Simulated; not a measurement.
# What PBE and CCSD(T) cost for CH6SeSi

CH6SeSi (SMILES C[Se][SiH3]) has 9 atoms, and is taken here as neutral and with spin multiplicity 1. A run at the CCSD(T)/def2-SVP level (94 basis functions) took 27 s, on 1 thread of an Arm Neoverse V2. Every run below took under a minute.

Neighbour distances: Si–Se 2.27 Å, C–Se 1.96 Å, Si–H 1.48 to 1.49 Å, C–H 1.09 Å. Single points, computed with an electronic-structure code. Settings: def2-SVP (94 functions). Each run used 1 thread of an Arm Neoverse V2.

| Method | Energy (hartree) | Correlation energy (hartree) | HOMO–LUMO gap (eV) | Wall time | Notes |
| --- | --- | --- | --- | --- | --- |
| PBE | −2731.77646 | – | 4.66 | 7.2 s |  |
| revPBE | −2732.08344 | – | 4.72 | 7.2 s |  |
| r²SCAN | −2732.29676 | – | 5.19 | 13 s |  |
| HF | −2729.73388 | – | 12.71 | 3.3 s |  |
| B3LYP | −2732.41532 | – | 6.26 | 9.0 s |  |
| CAM-B3LYP | −2732.45212 | – | 9.08 | 11 s |  |
| PBE0 | −2731.89775 | – | 6.72 | 8.7 s |  |
| B2PLYP | −2731.77904 | – | – | 15 s | 15 frozen orbitals |
| MP2 | −2730.22053 | −0.48665 | – | 3.9 s | 15 frozen orbitals |
| RPA@PBE | −2730.51196 | −0.81105 | – | 19 s | 15 frozen orbitals |
| CCSD(T) | −2730.27559 | −0.54171 | – | 27 s | 15 frozen orbitals |

With matching settings and hardware, B2PLYP took about 2.1 times as long as PBE, MP2 about 0.54 times and RPA@PBE about 2.6 times. A ratio under one can come from fewer iterations or a quieter host. No ratio to PBE is drawn for CCSD(T), since the runs differ in settings. MP2 gives 90 % of the correlation energy of CCSD(T).

The CCSD(T) run was launched with `dft run run.yaml --threads 1 --pin off --max-ram 2610MiB --events-out events.jsonl --progress --plain --runs-dir runs`.

Times are wall-clock times, each measured once on a host shared with other jobs, which makes it rough. The program was a development build of December 2026, and later builds may differ in speed. Unless noted, its times include a search for a lower state from other starts. Results belong to these settings; their convergence is not shown here.
